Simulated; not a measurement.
# What r²SCAN and B2GP-PLYP cost for CH3FS2

CH3FS2 (SMILES FC(S)S) has 7 atoms, and is taken here as neutral and with spin multiplicity 3, which need not be its ground state. A run at the B2GP-PLYP/6-31++G** level (98 basis functions) finished in 15 s, on 2 threads of an Arm Neoverse V1. Every run below took under a minute.

Neighbour distances: C–S 1.79 to 1.82 Å, C–F 1.37 Å, S–H 1.34 to 1.35 Å, C–H 1.09 Å. Single point with forces, computed with an electronic-structure code. Settings: 6-31++G** (98 functions); unrestricted; no search from other starts. B2GP-PLYP (12 frozen orbitals) took 15 s on 2 threads of an Arm Neoverse V1. Result: energy −935.36720 hartree.

Another geometry was used too. Neighbour distances: C–S 1.83 to 1.84 Å, C–F 1.35 Å, S–H 1.33 Å, C–H 1.09 Å. Single point, run with an electronic-structure code. Settings: def2-SVP (79 functions); unrestricted; no search from other starts. r²SCAN-D4 took 4.5 s on 1 thread of an Arm Neoverse V1. Result: energy −935.46456 hartree.

The B2GP-PLYP/6-31++G** run was launched with `dft run in.yaml --threads 2 --pin off --events-out ev --progress --plain --max-ram 4352MiB`.

Each time is the wall time of a single run on a host shared with other jobs, which makes it rough. The program was a development build of December 2026, and later builds may differ in speed. The results hold for the settings shown, and need not be converged.
